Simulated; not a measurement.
# Ta7HO20: results and run times by method

The system is a supercell of composition Ta7HO20 with a charge of −2 per cell. A run at the HSE06 level (28 atoms, 1×1×1 shifted k mesh) finished in 36 s, on 8 threads of an Arm Neoverse V1, building on an earlier run. Every run below took under a minute.

Cell: 28 atoms, edges of 12.505, 6.727 and 13.272 Å, angles of 68.6°, 30.1° and 81.3°, 17.42 Å³ per atom. Single points with forces, run with an electronic-structure code. Settings: a 1×1×1 shifted k mesh; no spin polarisation. Hardware for each run: 8 threads of an Arm Neoverse V1.

| Method | Basis | Gap (eV) | Largest force (eV/Å) | Wall time | Notes |
| --- | --- | --- | --- | --- | --- |
| PBEsol | PAW (an earlier set), 550 eV | 3.04 | 0.033 | 5.1 s |  |
| r²SCAN | PAW (an earlier set), 500 eV | 3.49 | 0.654 | 7.3 s |  |
| HSE06 | PAW (an earlier set), 420 eV | 4.61 | 0.756 | 36 s | started from an earlier run; also populations and analysis of states |

No ratio to PBEsol is drawn for r²SCAN or HSE06, since the runs differ in settings.

The HSE06 run was launched with `dft run input.yaml --threads 8 --pin off --max-ram 19783MiB --backend cpu --events-out ev --progress --plain --runs-dir out`.

Each time is the wall time of a single run on a host shared with other jobs, which makes it rough. The times of the program are those of a development build of December 2026. Gaps lie between the cell's highest filled and lowest empty level on the k mesh. The 1×1×1 mesh is coarse, and a denser one would cost more. Results belong to these settings; their convergence is not shown here.
